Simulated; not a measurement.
# TlBiTe2 at 3 levels of theory: results, times and hardware

The system is a crystal of composition TlBiTe2. A run at the HSE06 level (8 atoms, 4×4×4 k mesh) took 3.3 min, on one NVIDIA H100 GPU and 2 threads of an AMD EPYC 7R13 (Zen 3). Every run below took under five minutes.

Cell: 8 atoms, space group I4_1/amd, edges of 8.030 Å, angles of 132.5°, 132.5° and 69.4°, 34.50 Å³ per atom. Single points with forces, stress and bands on a path, run with an electronic-structure code. Settings: no spin polarisation.
- PBE (plane waves to 420 eV with PAW; 6×6×6 mesh): 26 s on 2 threads of an AMD EPYC 7R13 (Zen 3); no gap, pressure 0.7 GPa, largest force 0.028 eV/Å
- r²SCAN (plane waves to 500 eV with PAW; 6×6×6 mesh): 32 s on 2 threads of an AMD EPYC 7R13 (Zen 3); no gap, pressure 0.0 GPa, largest force 0.001 eV/Å
- HSE06 (plane waves to 420 eV with PAW; 4×4×4 mesh): 3.3 min on one NVIDIA H100 GPU and 2 threads of an AMD EPYC 7R13 (Zen 3); no gap, pressure −0.7 GPa, largest force 0.014 eV/Å

No ratio to PBE is drawn for r²SCAN or HSE06, since the runs differ in hardware or settings.

Starting cell: 8 atoms, space group I4_1/amd, edges of 8.089 Å, angles of 132.6°, 132.6° and 69.3°, 35.19 Å³ per atom. Relaxation of cell and atoms, run with an electronic-structure code. Settings: plane waves to 500 eV with PAW; a 6×6×6 k mesh; no spin polarisation. r²SCAN took 1.8 min on 2 threads of an AMD EPYC 7R13 (Zen 3). Result: relaxed volume 34.50 Å³/atom, gap 0.11 eV.

The r²SCAN (relaxation) run was launched with `dft run input.yaml --threads 2 --pin off --max-ram 18432MiB --backend cpu --events-out ev --progress --plain --runs-dir out`.

Each time is the wall time of a single run on a host shared with other jobs, which makes it rough. Other jobs may have used the GPU too. The times of the program are those of a development build of December 2026. Gaps are read on the k mesh, which can miss the band edges. Results belong to these settings; their convergence is not shown here.
